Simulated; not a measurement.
# How long does CCSD(T) take for GaGeSiH7?

GaGeSiH7 (SMILES [SiH3][GaH][GeH3]) has 10 atoms, and is taken here as neutral and with spin multiplicity 1. A run at the CCSD(T)/def2-SVP level (117 basis functions) took 14 s, on 2 threads of an Arm Neoverse V1. Every run below took under a minute.

Neighbour distances include: Ga–Ge 2.48 Å, Ga–Si 2.44 Å, Ge–H 1.55 Å, Ga–H 1.59 Å. Single points, computed with an electronic-structure code. Hardware for each run: 2 threads of an Arm Neoverse V1.

| Method | Basis | Energy (hartree) | Correlation energy (hartree) | HOMO–LUMO gap (eV) | Dipole (D) | Wall time | Notes |
| --- | --- | --- | --- | --- | --- | --- | --- |
| PBE0 | def2-TZVPD (214 functions) | −4294.90721 | – | 4.89 | 0.30 | 10 s | also forces |
| MP2 | def2-TZVPP (236 functions) | −4292.24479 | −0.62339 | – | – | 6.6 s | 23 frozen orbitals |
| CCSD(T) | def2-SVP (117 functions) | −4291.61280 | −0.60771 | – | – | 14 s | 23 frozen orbitals |

No ratio to PBE0/def2-TZVPD is drawn for MP2/def2-TZVPP or CCSD(T)/def2-SVP, since the runs differ in settings.

The CCSD(T)/def2-SVP run was launched with `dft run input.yaml --threads 2 --pin off --max-ram 4350MiB --events-out events.jsonl --progress --plain --runs-dir runs`.

Each time is the wall time of a single run on a shared host, where other jobs can slow it. The times of the program are those of a development build of December 2026. Unless noted, its times include a search for a lower state from other starts. The results hold for the settings shown, and need not be converged.
